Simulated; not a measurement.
# How long does r²SCAN take for C3H5Be?

C3H5Be (SMILES [BeH][C]=CC) has 9 atoms, and is taken here as neutral and with spin multiplicity 2. A run at the r²SCAN-D4/def2-SVP level (76 basis functions) took 3.9 s, on 1 thread of an Intel Xeon Platinum 8375C (Ice Lake). Every run below took under ten seconds.

Neighbour distances: C–C 1.30 to 1.51 Å, Be–C 1.64 Å, C–H 1.09 Å, Be–H 1.28 Å. Single points, computed with an electronic-structure code. Settings: unrestricted. Each run used 1 thread of an Intel Xeon Platinum 8375C (Ice Lake).

| Method | Basis | Energy (hartree) | Wall time | Notes |
| --- | --- | --- | --- | --- |
| r²SCAN-D4 | def2-SVP (76 functions) | −131.79190 | 3.9 s | no search from other starts |
| HF | STO-3G (25 functions) | −129.47883 | 0.42 s |  |

No cost ratio is given, since the runs differ in settings. ⟨S²⟩ of the unrestricted determinant reaches 1.09, against 0.75 for a pure spin state.

The r²SCAN-D4/def2-SVP run was launched with `dft run input.yaml --threads 1 --pin off --max-ram 2610MiB --events-out events.jsonl --progress --plain --runs-dir runs`.

Each time is the wall time of a single run on a shared host, where other jobs can slow it. The program was a development build of December 2026, and later builds may differ in speed. Unless noted, its times include a search for a lower state from other starts. The results hold for the settings shown, and need not be converged.
